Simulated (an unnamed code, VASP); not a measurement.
# MgCrF6: results and run times by method

The system is a crystal of composition MgCrF6. A relaxation of the atoms at the r²SCAN+U level (8 atoms, 4×4×4 k mesh) finished in 53 s in the unnamed code, on 2 threads of an Intel Xeon 6975P-C (Granite Rapids), building on an earlier run.

Starting cell: 8 atoms, space group R-3, edges of 5.291 Å, angles of 57.7°, 12.40 Å³ per atom. Relaxation of the atoms, run with the unnamed code. Further output: DOS, Bader charges, populations and fields on a grid. Settings: plane waves to 500 eV with PAW; a 4×4×4 k mesh; spin-polarised; started from an earlier run. r²SCAN+U (U = 5.95 eV on Cr) took 53 s on 2 threads of an Intel Xeon 6975P-C (Granite Rapids). Result: gap 1.36 eV, net moment 2.00 μB.

Another cell: 8 atoms, space group R-3, edges of 5.276 Å, angles of 57.7°, 12.29 Å³ per atom. Single point with forces, stress and populations, run with VASP 6.6.1. Settings: plane waves to 600 eV with PAW (Cr_pv, F, Mg); a 5×5×5 k mesh; spin-polarised; total moment held; PBEsol+U (U = 4 eV on Cr). Result: pressure −0.5 GPa, largest force 0.427 eV/Å, net moment 1.00 μB.

The r²SCAN+U run was launched with `dft run input.yaml --threads 2 --pin off --max-ram 4096MiB --backend cpu --events-out ev --progress --plain --runs-dir out`.

Each time is the wall time of a single run on a host shared with other jobs, which makes it rough. The unnamed code was a development build of December 2026, and later builds may differ in speed. Gaps are read on the k mesh, which can miss the band edges. Results belong to these settings; their convergence is not shown here.
